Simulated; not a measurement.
The cost of calculations on Si2OF

Si2OF has 4 atoms, and is taken here with a charge of +1 and with spin multiplicity 1. A run at the CCSD(T)/def2-TZVPP level (146 basis functions) finished in 26 s, on 1 thread of an Arm Neoverse V1. Every run below took under a minute.

Neighbour distances: Si–F 1.61 Å, Si–O 1.57 to 1.84 Å. Single points, computed with an electronic-structure code. Each run used 1 thread of an Arm Neoverse V1.

Method   Basis                       Energy (hartree)  Correlation energy (hartree)  HOMO–LUMO gap (eV)  Wall time  Notes
PBE0     def2-TZVPD (166 functions)  −753.53191        –                             4.98                5.7 s      also forces
CCSD(T)  def2-TZVPP (146 functions)  −752.79478        −0.68805                      –                   26 s       12 frozen orbitals

No ratio is drawn from the two times, since the runs differ in settings.

Another geometry was used too. Neighbour distances: Si–F 1.60 Å, Si–O 1.54 to 1.77 Å. Single point, computed with an electronic-structure code. Settings: def2-SVP (64 functions); no search from other starts. r²SCAN-D4 took 1.9 s on 1 thread of an Arm Neoverse V1. Result: energy −753.38291 hartree.

The CCSD(T)/def2-TZVPP run was launched with:
    dft run input.yaml --threads 1 --pin off --max-ram 2610MiB --events-out events.jsonl --progress --plain --runs-dir runs

Each time is the wall time of a single run on a host shared with other jobs, which makes it rough. The times of the program are those of a development build of December 2026. Unless noted, its times include a search for a lower state from other starts. Results belong to these settings; their convergence is not shown here.
